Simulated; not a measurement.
# Timings for Ta5: PBE, PBE0 and more

Ta5 has 5 atoms, and is taken here as neutral and with spin multiplicity 2. A run at the PBE0-D4/def2-TZVP level (200 basis functions) needed 17 s, on 4 threads of an AMD EPYC 9R45 (Zen 5). Every run below took under a minute.

Neighbour distances: Ta–Ta 2.54 to 4.08 Å. Single points, run with an electronic-structure code. Settings: def2-TZVP (200 functions); unrestricted; no search from other starts; core potential. Each run used 4 threads of an AMD EPYC 9R45 (Zen 5).
- PBE-D4 (started from an earlier run): 9.5 s; energy −285.12860 hartree
- r²SCAN-D4 (started from an earlier run): 23 s; energy −285.03701 hartree
- PBE0-D4: 17 s; energy −284.82328 hartree

No ratio to PBE-D4 is drawn for r²SCAN-D4 or PBE0-D4, because of different settings or a start from an earlier run. ⟨S²⟩ of the unrestricted determinant reaches 1.23, against 0.75 for a pure spin state.

The PBE0-D4 run was launched with `dft run in.yaml --threads 4 --pin off --events-out ev --progress --plain --max-ram 4787MiB`.

Times are wall-clock times, each measured once on a shared host, where other jobs can slow it. The times of the program are those of a development build of December 2026. Results belong to these settings; their convergence is not shown here.
